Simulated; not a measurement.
# Timings for Hf16Si16CO64: PBE, HSE06 and more

The system is a supercell of composition Hf16Si16CO64. A run at the HSE06 level (97 atoms, 1×1×1 k mesh) took 21 s, on one NVIDIA H100 GPU and 4 threads of an AMD EPYC 7R13 (Zen 3). Every run below took under a minute.

Cell: 97 atoms, edges of 11.159 Å, angles of 106.9°, 106.9° and 114.8°, 10.96 Å³ per atom. Single points with forces, run with an electronic-structure code. Settings: no spin polarisation. Each one ran with one NVIDIA H100 GPU and 4 threads of an AMD EPYC 7R13 (Zen 3).
- PBE (plane waves to 420 eV with PAW (an earlier set); 1×1×1 shifted mesh): 6.2 s; gap 1.38 eV, largest force 0.045 eV/Å
- r²SCAN (plane waves to 500 eV with PAW (an earlier set); 1×1×1 mesh): 4.0 s; gap 1.77 eV, largest force 0.449 eV/Å
- HSE06 (plane waves to 420 eV with PAW (an earlier set); 1×1×1 mesh): 21 s; gap 2.97 eV, largest force 1.047 eV/Å

No ratio to PBE is drawn for r²SCAN or HSE06, since the runs differ in settings.

Each time is the wall time of a single run on a shared host, where other jobs can slow it. Other jobs may have used the GPU too. The times of the program are those of a development build of December 2026. Gaps lie between the cell's highest filled and lowest empty level on the k mesh. The 1×1×1 mesh is coarse, and a denser one would cost more. Results belong to these settings; their convergence is not shown here.
